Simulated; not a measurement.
# What PBE and BHLYP cost for C2H8OSSi

C2H8OSSi (SMILES [SiH3]COCS) has 13 atoms, and is taken here as neutral and with spin multiplicity 3, which need not be its ground state. A run at the BHLYP/x2c-TZVPPall level (289 basis functions) needed 26 s, on 4 threads of an Arm Neoverse V2.

Neighbour distances include: C–S 1.82 Å, Si–C 1.89 Å, C–O 1.39 to 1.41 Å, S–H 1.34 Å. Single points with forces, run with an electronic-structure code. Each one ran with 4 threads of an Arm Neoverse V2.
- PBE (6-31G*, 94 functions; unrestricted; scalar-relativistic): 8.5 s; energy −844.71802 hartree, dipole 0.93 D
- BHLYP (x2c-TZVPPall, 289 functions; restricted open-shell): 26 s; energy −845.47273 hartree, dipole 1.40 D

No cost ratio is given, since the runs differ in settings.

The BHLYP/x2c-TZVPPall run was launched with `dft run in.yaml --threads 4 --pin off --events-out ev --progress --plain --max-ram 10444MiB`.

Each time is the wall time of a single run on a shared host, where other jobs can slow it. The program was a development build of December 2026, and later builds may differ in speed. Unless noted, its times include a search for a lower state from other starts. The results hold for the settings shown, and need not be converged.
